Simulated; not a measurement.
# Timings for InGe63: r²SCAN and HSE06

The system is a supercell of composition InGe63. A run at the HSE06 level (64 atoms, 1×1×1 shifted k mesh) finished in 2.7 min, on one NVIDIA GB300 GPU and 8 threads of an Arm Neoverse V2. Every run below took under five minutes.

Cell: 64 atoms, edges of 11.351 Å, angles of 90°, 22.85 Å³ per atom. Single points with forces, populations and analysis of states, computed with an electronic-structure code. Settings: a 1×1×1 shifted k mesh; spin-polarised; symmetry off. Each run used one NVIDIA GB300 GPU and 8 threads of an Arm Neoverse V2.

| Method | Basis | Gap (eV) | Largest force (eV/Å) | Net moment (μB) | Wall time |
| --- | --- | --- | --- | --- | --- |
| r²SCAN | PAW, 500 eV | 0.08 | 0.121 | 0.99 | 15 s |
| HSE06 | PAW, 420 eV | – | 0.158 | – | 2.7 min |

No cost ratio is given, since the runs differ in settings. At one k point in this cell, the results of HSE06 may be off.

The HSE06 run was launched with `dft run in.yaml --threads 8 --pin off --max-ram 118750MiB --runs-dir r --events-out ev --progress --plain --backend cuda --devices 0,`.

Each time is the wall time of a single run on a host shared with other jobs, which makes it rough. Other jobs may have used the GPU too. The times of the program are those of a development build of December 2026. With spin, its times can include a search for a lower state. Gaps lie between the cell's highest filled and lowest empty level on the k mesh. The results hold for the settings shown, and need not be converged.
